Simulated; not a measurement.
# AlH5S: results and run times by method

AlH5S has 7 atoms, and is taken here as neutral and with spin multiplicity 1. A geometry optimisation at the B3LYP/def2-mTZVP level (59 basis functions) took 25 s, on 1 thread of an Arm Neoverse V2. Every run below took under a minute.

Neighbour distances at the start: S–H 1.36 to 1.39 Å, Al–H 1.57 to 1.58 Å. No bond of normal length joins AlH3 and H2S, which come within 1.87 Å. Geometry optimisation, run with an electronic-structure code. Settings: def2-mTZVP (59 functions). B3LYP took 25 s on 1 thread of an Arm Neoverse V2. Result: energy −643.65255 hartree, dipole 3.77 D.

Neighbour distances at the start: S–H 1.37 to 1.39 Å, Al–H 1.58 to 1.60 Å. No bond of normal length joins AlH3 and H2S, which come within 1.87 Å. Geometry optimisation, computed with an electronic-structure code. Settings: def2-SVP (61 functions). PBE-D4 took 23 s on 1 thread of an Arm Neoverse V1. Result: energy −643.07568 hartree, dipole 3.96 D.

The B3LYP/def2-mTZVP run was launched with `dft run input.yaml --threads 1 --pin off --max-ram 2048MiB --backend cpu --events-out ev --progress --plain --runs-dir out`.

Each time is the wall time of a single run on a host shared with other jobs, which makes it rough. The program was a development build of December 2026, and later builds may differ in speed. Unless noted, its times include a search for a lower state from other starts. The results hold for the settings shown, and need not be converged.
